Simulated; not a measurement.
# How long does CCSD(T) take for C5H4N2OS?

C5H4N2OS (SMILES COc1sncc1C#N) has 13 atoms, and is taken here as neutral and with spin multiplicity 1. A run at the CCSD(T)/def2-SVP level (150 basis functions) finished in 38 s, on 4 threads of an Arm Neoverse V2. Every run below took under a minute.

Neighbour distances include: N–S 1.68 Å, C–S 1.75 Å, C–O 1.32 to 1.42 Å, C–N 1.16 to 1.31 Å. Single points, run with an electronic-structure code. Hardware for each run: 4 threads of an Arm Neoverse V2.
- MP2 (def2-TZVPP, 346 functions; 13 frozen orbitals): 11 s; energy −774.63857 hartree, correlation energy −1.57418 hartree
- CCSD(T) (def2-SVP, 150 functions; 13 frozen orbitals): 38 s; energy −773.85366 hartree, correlation energy −1.36938 hartree

No cost ratio is given, since the runs differ in settings.

Another geometry was used too. Neighbour distances include: N–S 1.64 Å, C–S 1.74 Å, C–O 1.32 to 1.41 Å, C–N 1.15 to 1.30 Å. Single point, computed with an electronic-structure code. Settings: def2-SVP (150 functions); no search from other starts. r²SCAN-D4 took 2.0 s on 4 threads of an Arm Neoverse V2. Result: energy −775.16820 hartree.

The CCSD(T)/def2-SVP run was launched with `dft run input.yaml --threads 4 --pin off --max-ram 7830MiB --events-out events.jsonl --progress --plain --runs-dir runs`.

Times are wall-clock times, each measured once on a shared host, where other jobs can slow it. The program was a development build of December 2026, and later builds may differ in speed. Unless noted, its times include a search for a lower state from other starts. The results hold for the settings shown, and need not be converged.
